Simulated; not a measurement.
# The cost of calculations on In2Te3

In2Te3 has 5 atoms, and is taken here as neutral and with spin multiplicity 3, which need not be its ground state. A run at the CCSD(T)/def2-SVP level (130 basis functions) needed 4.3 min, on 4 threads of an Arm Neoverse V2, building on an earlier run.

Neighbour distances: Te–Te 2.98 Å, In–Te 3.06 to 3.15 Å. Single points, computed with an electronic-structure code. Settings: unrestricted; no search from other starts; core potential; started from an earlier run. Each run used 4 threads of an Arm Neoverse V2.

| Method | Basis | Energy (hartree) | Correlation energy (hartree) | Wall time | Notes |
| --- | --- | --- | --- | --- | --- |
| PBE-D4 | def2-TZVP (250 functions) | −1184.53992 | – | 12 s |  |
| r²SCAN-D4 | def2-TZVP (250 functions) | −1184.98504 | – | 26 s |  |
| LC-ωPBE | def2-TZVP (250 functions) | −1184.61126 | – | 61 s |  |
| PBE0-D4 | def2-TZVP (250 functions) | −1184.56880 | – | 36 s |  |
| PBE-QIDH | def2-TZVP (250 functions) | −1183.64612 | – | 49 s | 20 frozen orbitals |
| MP2 | def2-TZVP (250 functions) | −1181.51357 | −1.94162 | 53 s | 20 frozen orbitals |
| CCSD(T) | def2-SVP (130 functions) | −1180.09717 | −0.56388 | 4.3 min | 20 frozen orbitals |

No ratio to PBE-D4/def2-TZVP is drawn for the higher levels, because of different settings or a start from an earlier run. ⟨S²⟩ of the unrestricted determinant reaches 2.24, against 2.00 for a pure spin state.

The CCSD(T)/def2-SVP run was launched with `dft run in.yaml --threads 4 --pin off --events-out ev --progress --plain --max-ram 4787MiB`.

Times are wall-clock times, each measured once on a host shared with other jobs, which makes it rough. The program was a development build of December 2026, and later builds may differ in speed. The results hold for the settings shown, and need not be converged.
